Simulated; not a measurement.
# The cost of calculations on CBFO2

CBFO2 (SMILES O=BC(=O)F) has 5 atoms, and is taken here as neutral and with spin multiplicity 1. A run at the CCSD(T)/def2-TZVPP level (155 basis functions) finished in 88 s, on 1 thread of an Intel Xeon at 2.5 GHz (Skylake/Cascade Lake). Every run below took under five minutes.

Neighbour distances: C–F 1.34 Å, C–O 1.18 Å, B–O 1.20 Å, B–C 1.57 Å. Single points, computed with an electronic-structure code. Hardware for each run: 1 thread of an Intel Xeon at 2.5 GHz (Skylake/Cascade Lake).

| Method | Basis | Energy (hartree) | Correlation energy (hartree) | HOMO–LUMO gap (eV) | Dipole (D) | Wall time | Notes |
| --- | --- | --- | --- | --- | --- | --- | --- |
| PBE0 | def2-TZVPD (194 functions) | −313.08480 | – | 7.22 | 1.05 | 12 s | also forces |
| CCSD(T) | def2-TZVPP (155 functions) | −312.86784 | −0.98135 | – | – | 88 s | 5 frozen orbitals |

No cost ratio is given, since the runs differ in settings.

Another geometry was used too. Neighbour distances: C–F 1.37 Å, C–O 1.18 Å, B–O 1.18 Å, B–C 1.58 Å. Single point, computed with an electronic-structure code. Settings: def2-SVP (70 functions); no search from other starts. r²SCAN-D4 took 2.5 s on 1 thread of an Intel Xeon at 2.5 GHz (Skylake/Cascade Lake). Result: energy −312.89317 hartree.

The CCSD(T)/def2-TZVPP run was launched with `dft run input.yaml --threads 1 --pin off --max-ram 2610MiB --events-out events.jsonl --progress --plain --runs-dir runs`.

Each time is the wall time of a single run on a host shared with other jobs, which makes it rough. The times of the program are those of a development build of December 2026. Unless noted, its times include a search for a lower state from other starts. Results belong to these settings; their convergence is not shown here.
